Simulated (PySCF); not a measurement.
# How long does PBE0 take for C3H16OSi4?

C3H16OSi4 (SMILES C[Si](C)(C)O[SiH]([SiH3])[SiH3]) has 24 atoms, and is taken here as neutral and with spin multiplicity 1. An NMR calculation at the PBE0/pcSseg-1 level (244 basis functions) took 88 s in PySCF, on 1 thread of an Arm Neoverse N1. Every run below took under five minutes.

Neighbour distances include: Si–Si 2.35 Å, Si–O 1.66 to 1.68 Å, Si–C 1.87 to 1.88 Å, Si–H 1.50 Å. NMR calculations, run with PySCF 2.14.0 (with in-house routines). Settings: pcSseg-1 (244 functions); density fitting. Each one ran with 1 thread of an Arm Neoverse N1.

| Method | Mean C shielding (ppm) | Mean H shielding (ppm) | HOMO–LUMO gap (eV) | Wall time | Notes |
| --- | --- | --- | --- | --- | --- |
| PBE0 | 182.3 | 29.51 | 6.86 | 88 s | also field gradients |
| mPW1PW91 | 181.5 | 29.57 | 6.90 | 83 s |  |

No cost ratio is given, since the runs differ in settings.

Each time is the wall time of a single run on a shared host, where other jobs can slow it. Results belong to these settings; their convergence is not shown here.
